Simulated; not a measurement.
What PBE and HSE06 cost for CO2

The system is a periodic cell of composition CO2. A run at the HSE06 level (24 atoms, 2×2×2 k mesh) took 25 s, on one NVIDIA H100 GPU and 4 threads of an AMD EPYC 7R13 (Zen 3). Every run below took under a minute.

Cell: 24 atoms, space group R-3c, edges of 6.861 Å, angles of 89.6°, 13.46 Å³ per atom. Single points with forces, stress and bands on a path, run with an electronic-structure code. Settings: no spin polarisation. Each run used one NVIDIA H100 GPU and 4 threads of an AMD EPYC 7R13 (Zen 3).

Method  Basis        k mesh  Gap (eV)  Pressure (GPa)  Largest force (eV/Å)  Wall time  Notes
PBE     PAW, 420 eV  4×4×4   6.76      4.9             0.773                 3.5 s
r²SCAN  PAW, 500 eV  4×4×4   7.36      0.6             0.083                 2.3 s
HSE06   PAW, 420 eV  2×2×2   8.50      −0.2            0.756                 25 s       also fields on a grid
PBE0    PAW, 420 eV  2×2×2   9.28      −0.2            0.772                 31 s

No ratio to PBE is drawn for r²SCAN, HSE06 or PBE0, since the runs differ in settings.

Starting cell: 24 atoms, space group R-3c, edges of 6.951 Å, angles of 89.4°, 13.99 Å³ per atom. Relaxations of the atoms, run with an electronic-structure code. Further output: populations and field gradients. Settings: a 4×4×4 k mesh; no spin polarisation. Each run used 4 threads of an Arm Neoverse V2.

Method  Basis        Gap (eV)  Wall time
PBE     PAW, 420 eV  6.65      17 s
r²SCAN  PAW, 500 eV  7.34      54 s

No ratio is drawn from the two times, since the runs differ in settings.

The r²SCAN (relaxation) run was launched with:
    dft run input.yaml --threads 4 --pin off --max-ram 8192MiB --backend cpu --events-out ev --progress --plain --runs-dir out

Each time is the wall time of a single run on a host shared with other jobs, which makes it rough. Other jobs may have used the GPU too. The program was a development build of December 2026, and later builds may differ in speed. Gaps are read on the k mesh, which can miss the band edges. Results belong to these settings; their convergence is not shown here.
